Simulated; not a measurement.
# How long does HSE06 take for Hf3Te6?

The system is a slab of composition Hf3Te6. A run at the HSE06 level (9 atoms, 6×6×1 k mesh) took 77 min, on 4 threads of an Arm Neoverse V1.

Cell: 9 atoms, edges of 3.893, 3.893 and 53.631 Å, angles of 90°, 90° and 120°. Single points with bands on a path, run with an electronic-structure code. Settings: no spin polarisation. Hardware for each run: 4 threads of an Arm Neoverse V1.
- PBE (plane waves to 420 eV with PAW (an earlier set); 6×6×1 mesh; also forces and stress): 29 s; no gap, largest force 0.106 eV/Å
- r²SCAN (plane waves to 500 eV with PAW (an earlier set); 12×12×1 mesh; also forces and stress): 1.7 min; no gap, largest force 0.319 eV/Å
- HSE06 (plane waves to 420 eV with PAW (an earlier set); 6×6×1 mesh): 77 min; no gap

No ratio to PBE is drawn for r²SCAN or HSE06, since the runs differ in settings.

The starting cell is the same as above. Relaxations of the atoms and part of the cell, run with an electronic-structure code. Settings: a 12×12×1 k mesh; no spin polarisation. Each one ran with 4 threads of an Arm Neoverse V1.
- PBE (plane waves to 420 eV with PAW (an earlier set)): 5.1 min; no gap
- r²SCAN-D3(BJ) (plane waves to 500 eV with PAW (an earlier set)): 7.0 min; no gap

No cost ratio is given, since the runs differ in settings.

The HSE06 run was launched with `dft run input.yaml --threads 4 --pin off --max-ram 14336MiB --backend cpu --events-out ev --progress --plain --runs-dir out`.

Times are wall-clock times, each measured once on a host shared with other jobs, which makes it rough. The times of the program are those of a development build of December 2026. The results hold for the settings shown, and need not be converged.
